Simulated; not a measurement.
The cost of calculations on LuRh2

The system is a crystal of composition LuRh2. A relaxation of cell and atoms at the r²SCAN level (6 atoms, 10×10×10 k mesh) finished in 3.4 min, on 1 thread of an Intel Xeon Platinum 8488C (Sapphire Rapids). Every run below took under five minutes.

Starting cell: 6 atoms, space group Fd-3m, edges of 5.290 Å, angles of 60°, 17.44 Å³ per atom. Relaxations of cell and atoms, run with an electronic-structure code. Settings: a 10×10×10 k mesh; no spin polarisation.

Method  Basis        Relaxed volume (Å³/atom)  Gap (eV)  Wall time  Hardware
PBE     PAW, 420 eV  17.40                     none      95 s       1 thread, Arm Neoverse V2
r²SCAN  PAW, 500 eV  16.98                     none      3.4 min    1 thread, Intel Xeon Platinum 8488C (Sapphire Rapids)

No cost ratio is given, since the runs differ in hardware and settings.

The r²SCAN run was launched with:
    dft run input.yaml --threads 1 --pin off --max-ram 2560MiB --backend cpu --events-out ev --progress --plain --runs-dir out

Each time is the wall time of a single run on a shared host, where other jobs can slow it. The program was a development build of December 2026, and later builds may differ in speed. The results hold for the settings shown, and need not be converged.
